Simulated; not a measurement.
# CH2BFN2: results and run times by method

CH2BFN2 (SMILES N=C1NB1F) has 7 atoms, and is taken here as neutral and with spin multiplicity 1. A run at the CCSD(T)/def2-TZVPP level (183 basis functions) took 60 s, on 2 threads of an Arm Neoverse V1.

Neighbour distances include: B–F 1.31 Å, C–N 1.25 to 1.41 Å, B–N 1.38 Å, B–C 1.52 Å. Single points, run with an electronic-structure code. Hardware for each run: 2 threads of an Arm Neoverse V1.

| Method | Basis | Energy (hartree) | Correlation energy (hartree) | HOMO–LUMO gap (eV) | Dipole (D) | Wall time | Notes |
| --- | --- | --- | --- | --- | --- | --- | --- |
| LDA | def2-TZVPP (183 functions) | −271.50389 | – | 4.38 | – | 1.1 s |  |
| BLYP-D4 | def2-TZVPP (183 functions) | −273.59669 | – | 4.56 | – | 2.0 s |  |
| B97M-V | def2-TZVPP (183 functions) | −273.60118 | – | 5.28 | – | 7.5 s |  |
| r²SCAN-D4 | def2-TZVPP (183 functions) | −273.50339 | – | 5.05 | 1.54 | 4.3 s | also forces |
| BHLYP-D4 | def2-TZVPP (183 functions) | −273.50707 | – | 9.47 | – | 2.3 s |  |
| HSE06-D4 | def2-TZVPP (183 functions) | −273.33056 | – | 6.20 | – | 2.9 s |  |
| PBE0-D4 | def2-TZVPP (183 functions) | −273.34367 | – | 6.99 | – | 2.5 s |  |
| B2PLYP | def2-TZVPP (183 functions) | −273.44890 | – | – | – | 4.8 s | 5 frozen orbitals |
| MP2 | def2-QZVPP (345 functions) | −273.15675 | −0.96001 | – | – | 15 s | 5 frozen orbitals |
| RPA@PBE | def2-TZVPP (183 functions) | −273.49924 | −1.36834 | – | – | 4.9 s | 5 frozen orbitals |
| CCSD(T) | def2-TZVPP (183 functions) | −273.12463 | −0.94018 | – | – | 60 s | 5 frozen orbitals |

At the same numerical settings on the same kind of machine, B2PLYP/def2-TZVPP took about 4.3 times as long as LDA/def2-TZVPP, RPA@PBE/def2-TZVPP about 4.4 times and CCSD(T)/def2-TZVPP about 54 times. No ratio to LDA/def2-TZVPP is drawn for r²SCAN-D4/def2-TZVPP or MP2/def2-QZVPP, since the runs differ in settings.

The CCSD(T)/def2-TZVPP run was launched with `dft run in.yaml --threads 2 --pin off --events-out ev --progress --plain --max-ram 4352MiB`.

Times are wall-clock times, each measured once on a host shared with other jobs, which makes it rough. The program was a development build of December 2026, and later builds may differ in speed. Unless noted, its times include a search for a lower state from other starts. Results belong to these settings; their convergence is not shown here.
